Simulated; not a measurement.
# How long does PBE0 take for C24H8O6?

C24H8O6 (SMILES O=C1OC(=O)c2ccc3c4ccc5c6c(ccc(c7ccc1c2c73)c64)C(=O)OC5=O) has 38 atoms, and is taken here as neutral and with spin multiplicity 3, which need not be its ground state. A run at the PBE0-D4/def2-TZVP level (978 basis functions) needed 15 s, on one NVIDIA H100 GPU and 2 threads of an AMD EPYC 7R13 (Zen 3). Every run below took under a minute.

Neighbour distances: C–O 1.21 to 1.39 Å, C–C 1.40 to 1.48 Å, C–H 1.10 Å. Single points, computed with an electronic-structure code. Settings: def2-TZVP (978 functions); unrestricted; no search from other starts; density fitting. Each one ran with one NVIDIA H100 GPU and 2 threads of an AMD EPYC 7R13 (Zen 3).
- PBE-D4 (started from an earlier run): 15 s; energy −1369.79810 hartree
- PBE0-D4: 15 s; energy −1369.80641 hartree

No cost ratio is given, since the runs differ in settings.

The PBE0-D4 run was launched with `dft run in.yaml --threads 2 --pin off --events-out ev --progress --plain --max-ram 32768MiB --backend cuda --devices 0, --max-vram 18GiB`.

Times are wall-clock times, each measured once on a shared host, where other jobs can slow it. Other jobs may have used the GPU too. The program was a development build of December 2026, and later builds may differ in speed. Results belong to these settings; their convergence is not shown here.
